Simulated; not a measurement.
What HF and r²SCAN cost for CAlNSe

CAlNSe (SMILES [C][N][Al][Se]) has 4 atoms, and is taken here as neutral and with spin multiplicity 3, which need not be its ground state. A run at the r²SCAN-D4/def2-SVP level (78 basis functions) finished in 6.0 s, on 1 thread of an Arm Neoverse V1. Every run below took under ten seconds.

Neighbour distances: Al–Se 2.36 Å, Al–N 1.83 Å, C–N 1.18 Å. Single points, run with an electronic-structure code. Settings: unrestricted. Each one ran with 1 thread of an Arm Neoverse V1.

Method     Basis                    Energy (hartree)  Wall time  Notes
r²SCAN-D4  def2-SVP (78 functions)  −2736.28294       6.0 s      no search from other starts
HF         STO-3G (37 functions)    −2703.71388       1.3 s

No cost ratio is given, since the runs differ in settings.

The r²SCAN-D4/def2-SVP run was launched with:
    dft run input.yaml --threads 1 --pin off --max-ram 2610MiB --events-out events.jsonl --progress --plain --runs-dir runs

Each time is the wall time of a single run on a host shared with other jobs, which makes it rough. The program was a development build of December 2026, and later builds may differ in speed. Unless noted, its times include a search for a lower state from other starts. The results hold for the settings shown, and need not be converged.
